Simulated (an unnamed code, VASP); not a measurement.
# Ni4C8H at 2 levels of theory: results, times and hardware

The system is an interface cell of composition Ni4C8H. A relaxation of the atoms at the r²SCAN+rVV10 level (13 atoms, 12×12×1 k mesh) needed 2.3 min in the unnamed code, on 8 threads of an Intel Xeon 6975P-C (Granite Rapids).

Starting cell: 13 atoms, edges of 2.516, 2.516 and 26.911 Å, angles of 90°, 90° and 120°. Relaxation of the atoms, computed with the unnamed code. Further output: populations. Settings: plane waves to 500 eV with PAW (an earlier set); a 12×12×1 k mesh; spin-polarised. r²SCAN+rVV10 took 2.3 min on 8 threads of an Intel Xeon 6975P-C (Granite Rapids). Result: no gap, net moment 3.32 μB.

Another structure of this composition, at the start: 13 atoms, edges of 2.526, 2.526 and 27.672 Å, angles of 90°, 90° and 120°. Relaxation of the atoms, computed with VASP 6.6.1. Further output: populations. Settings: plane waves to 520 eV with PAW (C, H, Ni); a 10×10×1 k mesh; spin-polarised; PBE. Result: no gap, net moment 2.24 μB.

The r²SCAN+rVV10 run was launched with `dft run input.yaml --threads 8 --pin off --max-ram 22528MiB --backend cpu --events-out ev --progress --plain --runs-dir out`.

Times are wall-clock times, each measured once on a host shared with other jobs, which makes it rough. The unnamed code was a development build of December 2026, and later builds may differ in speed. With spin, its times can include a search for a lower state. Some runs may not have reached the lowest state. The results hold for the settings shown, and need not be converged.
